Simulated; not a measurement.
# How long does r²SCAN take for Rb2PdC2?

The system is a crystal of composition Rb2PdC2. A run at the r²SCAN level (10 atoms, 6×6×4 k mesh) finished in 22 s, on 1 thread of an AMD EPYC 9R45 (Zen 5). Every run below took under five minutes.

Starting cell: 10 atoms, space group Cmcm, edges of 5.435, 5.435 and 10.275 Å, angles of 90°, 90° and 111.7°, 28.19 Å³ per atom. Relaxation of cell and atoms, computed with an electronic-structure code. Settings: plane waves to 420 eV with PAW; a 6×6×4 k mesh; no spin polarisation. PBE took 1.8 min on 1 thread of an AMD EPYC 9R45 (Zen 5). Result: relaxed volume 30.47 Å³/atom, gap 1.35 eV.

Another cell: 10 atoms, space group Cmcm, edges of 5.749, 5.749 and 10.305 Å, angles of 90°, 90° and 116.5°, 30.47 Å³ per atom. Single point with forces and stress, run with an electronic-structure code. Settings: plane waves to 500 eV with PAW; a 6×6×4 k mesh; no spin polarisation. r²SCAN took 22 s on 1 thread of an AMD EPYC 9R45 (Zen 5). Result: gap 1.53 eV, pressure −0.9 GPa, largest force 0.456 eV/Å.

The r²SCAN run was launched with `dft run input.yaml --threads 1 --pin off --max-ram 2560MiB --backend cpu --events-out ev --progress --plain --runs-dir out`.

Each time is the wall time of a single run on a shared host, where other jobs can slow it. The program was a development build of December 2026, and later builds may differ in speed. Gaps are read on the k mesh, which can miss the band edges. The results hold for the settings shown, and need not be converged.
